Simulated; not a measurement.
Timings for C5H7NS: r²SCAN, CCSD(T) and more

C5H7NS (SMILES NC1=CCC(S)=C1) has 14 atoms, and is taken here as neutral and with spin multiplicity 1. A run at the CCSD(T)/def2-SVP level (137 basis functions) took 59 s, on 2 threads of an Arm Neoverse V1.

Neighbour distances include: C–S 1.76 Å, C–N 1.39 Å, C–C 1.37 to 1.51 Å, S–H 1.36 Å. Single points, computed with an electronic-structure code. Hardware for each run: 2 threads of an Arm Neoverse V1.

Method   Basis                       Energy (hartree)  Correlation energy (hartree)  Wall time  Notes
MP2      def2-TZVPP (326 functions)  −646.64768        −1.18999                      24 s       11 frozen orbitals
CCSD(T)  def2-SVP (137 functions)    −646.10575        −1.06110                      59 s       11 frozen orbitals

No cost ratio is given, since the runs differ in settings.

Another geometry was used too. Neighbour distances include: C–S 1.75 Å, C–N 1.38 Å, C–C 1.34 to 1.50 Å, S–H 1.33 Å. Single point, computed with an electronic-structure code. Settings: def2-SVP (137 functions); no search from other starts. r²SCAN-D4 took 5.1 s on 2 threads of an Arm Neoverse V1. Result: energy −647.17769 hartree, HOMO–LUMO gap 3.41 eV.

The CCSD(T)/def2-SVP run was launched with:
    dft run input.yaml --threads 2 --pin off --max-ram 5220MiB --events-out events.jsonl --progress --plain --runs-dir runs

Each time is the wall time of a single run on a shared host, where other jobs can slow it. The times of the program are those of a development build of December 2026. Unless noted, its times include a search for a lower state from other starts. Results belong to these settings; their convergence is not shown here.
